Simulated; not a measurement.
# How long does CCSD(T) take for C2H3S?

C2H3S (SMILES C[C-]=S) has 6 atoms, and is taken here with a charge of −1 and with spin multiplicity 1. A run at the CCSD(T)/def2-TZVPPD level (176 basis functions) needed 30 s, on 2 threads of an Arm Neoverse V2. Every run below took under a minute.

Neighbour distances: C–S 1.66 Å, C–C 1.51 Å, C–H 1.10 to 1.11 Å. Single points, run with an electronic-structure code. Settings: def2-TZVPPD (176 functions). Hardware for each run: 2 threads of an Arm Neoverse V2.
- PBE-D4: 1.8 s; energy −475.93188 hartree
- r²SCAN-D4: 3.5 s; energy −476.12463 hartree
- B3LYP-D4: 2.3 s; energy −476.23370 hartree
- PBE0-D4: 2.2 s; energy −475.96608 hartree, HOMO–LUMO gap 3.27 eV
- ωB97M-V: 7.5 s; energy −476.14145 hartree
- CCSD(T) (7 frozen orbitals): 30 s; energy −475.55591 hartree, correlation energy −0.57413 hartree

On like hardware and at like settings, r²SCAN-D4 took about 2.0 times as long as PBE-D4, ωB97M-V about 4.3 times and CCSD(T) about 17 times. The highest filled level lies above zero in at least one run, where the extra charge is then held only by the finite basis.

The CCSD(T) run was launched with `dft run in.yaml --threads 2 --pin off --events-out ev --progress --plain --max-ram 4352MiB`.

Each time is the wall time of a single run on a host shared with other jobs, which makes it rough. The times of the program are those of a development build of December 2026. Unless noted, its times include a search for a lower state from other starts. Results belong to these settings; their convergence is not shown here.
